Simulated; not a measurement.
# Pd2O3 at 7 levels of theory: results, times and hardware

Pd2O3 has 5 atoms, and is taken here as neutral and with spin multiplicity 1. A run at the CCSD(T)/def2-TZVP level (173 basis functions) finished in 4.4 min, on 4 threads of an Arm Neoverse V2, building on an earlier run.

Neighbour distances: Pd–Pd 2.61 Å, Pd–O 1.85 to 2.11 Å, O–O 1.32 Å. Single points, computed with an electronic-structure code. Settings: def2-TZVP (173 functions); no search from other starts; core potential; started from an earlier run. Each run used 4 threads of an Arm Neoverse V2.

| Method | Energy (hartree) | Correlation energy (hartree) | HOMO–LUMO gap (eV) | Dipole (D) | Wall time | Notes |
| --- | --- | --- | --- | --- | --- | --- |
| PBE-D4 | −481.29129 | – | 0.27 | 3.27 | 2.2 s | also forces |
| r²SCAN-D4 | −481.42860 | – | 0.36 | – | 4.1 s |  |
| B3LYP-D4 | −481.50516 | – | 1.62 | – | 3.4 s |  |
| LC-ωPBE | −481.27187 | – | 7.01 | – | 3.9 s |  |
| PBE0-D4 | −481.14559 | – | 2.06 | – | 3.6 s |  |
| RPA@PBE | −480.83122 | −2.56937 | – | – | 9.5 s | 3 frozen orbitals |
| CCSD(T) | −480.24884 | −1.80153 | – | – | 4.4 min | 3 frozen orbitals |

No ratio to PBE-D4 is drawn for the higher levels, since the runs differ in settings.

The CCSD(T) run was launched with `dft run in.yaml --threads 4 --pin off --events-out ev --progress --plain --max-ram 4787MiB`.

Times are wall-clock times, each measured once on a host shared with other jobs, which makes it rough. The program was a development build of December 2026, and later builds may differ in speed. Results belong to these settings; their convergence is not shown here.
